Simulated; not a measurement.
# Timings for Si2H3O: PBE, CCSD(T) and more

Si2H3O has 6 atoms, and is taken here with a charge of +1 and with spin multiplicity 1. A run at the CCSD(T)/def2-TZVPP level (157 basis functions) needed 15 s, on 2 threads of an Intel Xeon Platinum 8259CL (Cascade Lake). Every run below took under a minute.

Neighbour distances: Si–Si 2.34 Å, Si–O 1.78 to 1.82 Å, Si–H 1.48 Å, O–H 0.97 Å. Single points, run with an electronic-structure code. Settings: def2-TZVPP (157 functions). Hardware for each run: 2 threads of an Intel Xeon Platinum 8259CL (Cascade Lake).

| Method | Energy (hartree) | Correlation energy (hartree) | HOMO–LUMO gap (eV) | Wall time | Notes |
| --- | --- | --- | --- | --- | --- |
| PBE-D4 | −655.39290 | – | – | 2.0 s |  |
| r²SCAN-D4 | −655.67014 | – | – | 3.6 s |  |
| B3LYP-D4 | −655.81615 | – | – | 2.6 s |  |
| PBE0-D4 | −655.44269 | – | 4.09 | 2.6 s |  |
| ωB97M-V | −655.70738 | – | – | 7.5 s |  |
| CCSD(T) | −654.74391 | −0.48800 | – | 15 s | 11 frozen orbitals |

On like hardware and at like settings, r²SCAN-D4 took about 1.8 times as long as PBE-D4, ωB97M-V about 3.7 times and CCSD(T) about 7.4 times.

The CCSD(T) run was launched with `dft run in.yaml --threads 2 --pin off --events-out ev --progress --plain --max-ram 4352MiB`.

Times are wall-clock times, each measured once on a shared host, where other jobs can slow it. The program was a development build of December 2026, and later builds may differ in speed. Unless noted, its times include a search for a lower state from other starts. The results hold for the settings shown, and need not be converged.
